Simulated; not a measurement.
# How long does LC-ωPBE take for CH7B2Ga?

CH7B2Ga has 11 atoms, and is taken here with a charge of +1 and with spin multiplicity 2. A run at the LC-ωPBE/def2-TZVP level (183 basis functions) needed 5.5 s, on 4 threads of an Arm Neoverse V1. Every run below took under ten seconds.

Neighbour distances include: Ga–B 2.07 Å, B–C 1.57 Å, B–B 1.62 Å, Ga–H 1.57 to 1.58 Å. Single points with forces, computed with an electronic-structure code. Each one ran with 4 threads of an Arm Neoverse V1.
- LC-ωPBE (def2-TZVP, 183 functions; unrestricted; density fitting): 5.5 s; energy −2016.16129 hartree
- r²SCAN0-D4 (def2-mTZVPP, 128 functions; restricted open-shell): 9.5 s; energy −2016.38380 hartree

No cost ratio is given, since the runs differ in settings.

The LC-ωPBE/def2-TZVP run was launched with `dft run in.yaml --threads 4 --pin off --events-out ev --progress --plain --max-ram 10444MiB`.

Times are wall-clock times, each measured once on a host shared with other jobs, which makes it rough. The times of the program are those of a development build of December 2026. Unless noted, its times include a search for a lower state from other starts. The results hold for the settings shown, and need not be converged.
